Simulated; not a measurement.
# Timings for C2H9NOSi2: r²SCAN, CCSD(T) and more

C2H9NOSi2 (SMILES [SiH3]O[SiH]1CCN1) has 15 atoms, and is taken here as neutral and with spin multiplicity 1. A run at the CCSD(T)/def2-SVP level (137 basis functions) took 18 s, on 4 threads of an Arm Neoverse V1. Every run below took under a minute.

Neighbour distances include: Si–O 1.67 Å, Si–N 1.72 Å, Si–C 1.89 Å, C–N 1.47 Å. Single points, computed with an electronic-structure code. Each one ran with 4 threads of an Arm Neoverse V1.

| Method | Basis | Energy (hartree) | Correlation energy (hartree) | Wall time | Notes |
| --- | --- | --- | --- | --- | --- |
| MP2 | def2-TZVPP (334 functions) | −789.39279 | −1.02788 | 7.8 s | 14 frozen orbitals |
| CCSD(T) | def2-SVP (137 functions) | −788.81339 | −0.91200 | 18 s | 14 frozen orbitals |

No ratio is drawn from the two times, since the runs differ in settings.

Another geometry was used too. Neighbour distances include: Si–O 1.62 Å, Si–N 1.72 Å, Si–C 1.91 Å, C–N 1.46 Å. Single point, run with an electronic-structure code. Settings: def2-SVP (137 functions); no search from other starts. r²SCAN-D4 took 1.9 s on 4 threads of an Arm Neoverse V1. Result: energy −790.15092 hartree.

The CCSD(T)/def2-SVP run was launched with `dft run input.yaml --threads 4 --pin off --max-ram 7830MiB --events-out events.jsonl --progress --plain --runs-dir runs`.

Each time is the wall time of a single run on a shared host, where other jobs can slow it. The times of the program are those of a development build of December 2026. Unless noted, its times include a search for a lower state from other starts. The results hold for the settings shown, and need not be converged.
